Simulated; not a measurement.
How long does CCSD(T) take for CCl3NOTi?

CCl3NOTi has 7 atoms, and is taken here as neutral and with spin multiplicity 3, which need not be its ground state. A run at the CCSD(T)/def2-SVP level (127 basis functions) took 2.9 min, on 2 threads of an Arm Neoverse V1.

Neighbour distances: Ti–Cl 2.19 to 2.37 Å, Ti–O 1.82 Å, C–O 1.26 Å, C–N 1.16 Å. Single points, run with an electronic-structure code. Settings: unrestricted. Each run used 2 threads of an Arm Neoverse V1.

Method   Basis                       Energy (hartree)  Correlation energy (hartree)  Wall time  Notes
MP2      def2-TZVPP (283 functions)  −2395.84724       −1.47539                      2.4 min    23 frozen orbitals
CCSD(T)  def2-SVP (127 functions)    −2394.75443       −1.17232                      2.9 min    23 frozen orbitals

No cost ratio is given, since the runs differ in settings.

The CCSD(T)/def2-SVP run was launched with:
    dft run input.yaml --threads 2 --pin off --max-ram 6090MiB --events-out events.jsonl --progress --plain --runs-dir runs

Each time is the wall time of a single run on a shared host, where other jobs can slow it. The program was a development build of December 2026, and later builds may differ in speed. Unless noted, its times include a search for a lower state from other starts. The results hold for the settings shown, and need not be converged.
